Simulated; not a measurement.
SiH3S2 at 6 levels of theory: results, times and hardware

SiH3S2 (SMILES [S-][SiH2]S) has 6 atoms, and is taken here with a charge of −1 and with spin multiplicity 1. A run at the CCSD(T)/def2-TZVPPD level (201 basis functions) took 2.0 min, on 2 threads of an AMD EPYC 7571. Every run below took under five minutes.

Neighbour distances: Si–S 2.02 to 2.21 Å, S–H 1.35 Å, Si–H 1.51 Å. Single points, computed with an electronic-structure code. Settings: def2-TZVPPD (201 functions). Each run used 2 threads of an AMD EPYC 7571.

Method     Energy (hartree)  Correlation energy (hartree)  HOMO–LUMO gap (eV)  Wall time  Notes
PBE-D4     −1087.35448       –                             –                   7.5 s
r²SCAN-D4  −1087.76517       –                             –                   14 s
B3LYP-D4   −1087.91362       –                             –                   13 s
PBE0-D4    −1087.44806       –                             4.72                13 s
ωB97M-V    −1087.77424       –                             –                   31 s
CCSD(T)    −1086.45102       −0.56403                      –                   2.0 min    15 frozen orbitals

On like hardware and at like settings, r²SCAN-D4 took about 1.8 times as long as PBE-D4, ωB97M-V about 4.1 times and CCSD(T) about 16 times.

The CCSD(T) run was launched with:
    dft run in.yaml --threads 2 --pin off --events-out ev --progress --plain --max-ram 4352MiB

Each time is the wall time of a single run on a shared host, where other jobs can slow it. The program was a development build of December 2026, and later builds may differ in speed. Unless noted, its times include a search for a lower state from other starts. Results belong to these settings; their convergence is not shown here.
